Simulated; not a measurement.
# Timings for InSi15C16: PBE, HSE06 and more

The system is a supercell of composition InSi15C16. A run at the HSE06 level (32 atoms, 1×1×1 shifted k mesh) needed 44 s, on one NVIDIA H100 GPU and 2 threads of an AMD EPYC 7R13 (Zen 3), building on an earlier run.

Cell: 32 atoms, edges of 7.586 Å, angles of 109.5°, 10.50 Å³ per atom. Single points with forces, run with an electronic-structure code. Settings: a 1×1×1 shifted k mesh; spin-polarised; total moment held. Each run used one NVIDIA H100 GPU and 2 threads of an AMD EPYC 7R13 (Zen 3).

| Method | Basis | Gap (eV) | Largest force (eV/Å) | Net moment (μB) | Wall time | Notes |
| --- | --- | --- | --- | --- | --- | --- |
| LDA | PAW, 420 eV | 0.09 | 0.158 | 1.00 | 22 s |  |
| PBE | PAW, 550 eV | 0.15 | 0.006 | 1.00 | 30 s |  |
| r²SCAN | PAW, 500 eV | 0.31 | 0.134 | 1.00 | 29 s |  |
| HSE06 | PAW, 420 eV | – | 0.257 | – | 44 s | started from an earlier run; also populations, field gradients and analysis of states |

No ratio to PBE is drawn for r²SCAN or HSE06, since the runs differ in settings. At one k point in this cell, the results of HSE06 may be off.

Each time is the wall time of a single run on a shared host, where other jobs can slow it. Other jobs may have used the GPU too. The times of the program are those of a development build of December 2026. With spin, its times can include a search for a lower state. Gaps lie between the cell's highest filled and lowest empty level on the k mesh. The 1×1×1 mesh is coarse, and a denser one would cost more. The results hold for the settings shown, and need not be converged.
